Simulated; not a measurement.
# What PBE and CCSD(T) cost for RuO2

RuO2 has 3 atoms, and is taken here with a charge of −1 and with spin multiplicity 4, which need not be its ground state. A run at the CCSD(T)/def2-TZVPPD level (136 basis functions) took 33 s, on 4 threads of an Arm Neoverse V2, building on an earlier run. Every run below took under a minute.

Neighbour distances: Ru–O 1.73 Å. Single points, run with an electronic-structure code. Settings: unrestricted; no search from other starts; core potential; started from an earlier run. Each one ran with 4 threads of an Arm Neoverse V2.

| Method | Basis | Energy (hartree) | Correlation energy (hartree) | Wall time | Notes |
| --- | --- | --- | --- | --- | --- |
| PBE-D4 | def2-TZVPD (120 functions) | −245.33566 | – | 1.8 s |  |
| r²SCAN-D4 | def2-TZVPD (120 functions) | −245.41821 | – | 6.5 s |  |
| B3LYP-D4 | def2-TZVPD (120 functions) | −245.46840 | – | 3.1 s |  |
| LC-ωPBE | def2-TZVPD (120 functions) | −245.33358 | – | 3.4 s |  |
| ωB97M-V | def2-TZVPD (120 functions) | −245.28413 | – | 14 s |  |
| MP2 | def2-TZVPD (120 functions) | −244.83640 | −0.98539 | 1.8 s | 2 frozen orbitals |
| RPA@PBE | def2-TZVPD (120 functions) | −245.19752 | −1.42788 | 2.0 s | 2 frozen orbitals |
| CCSD(T) | def2-TZVPPD (136 functions) | −244.99130 | −1.13366 | 33 s | 2 frozen orbitals |

No ratio to PBE-D4/def2-TZVPD is drawn for the higher levels, because of different settings or a start from an earlier run. The highest filled level lies above zero in at least one run, where the extra charge is then held only by the finite basis. ⟨S²⟩ of the unrestricted determinant reaches 4.11, against 3.75 for a pure spin state. The T1 diagnostic reaches 0.056, so coupled cluster is less dependable here than usual.

The CCSD(T)/def2-TZVPPD run was launched with `dft run in.yaml --threads 4 --pin off --events-out ev --progress --plain --max-ram 3916MiB`.

Each time is the wall time of a single run on a host shared with other jobs, which makes it rough. The times of the program are those of a development build of December 2026. Results belong to these settings; their convergence is not shown here.
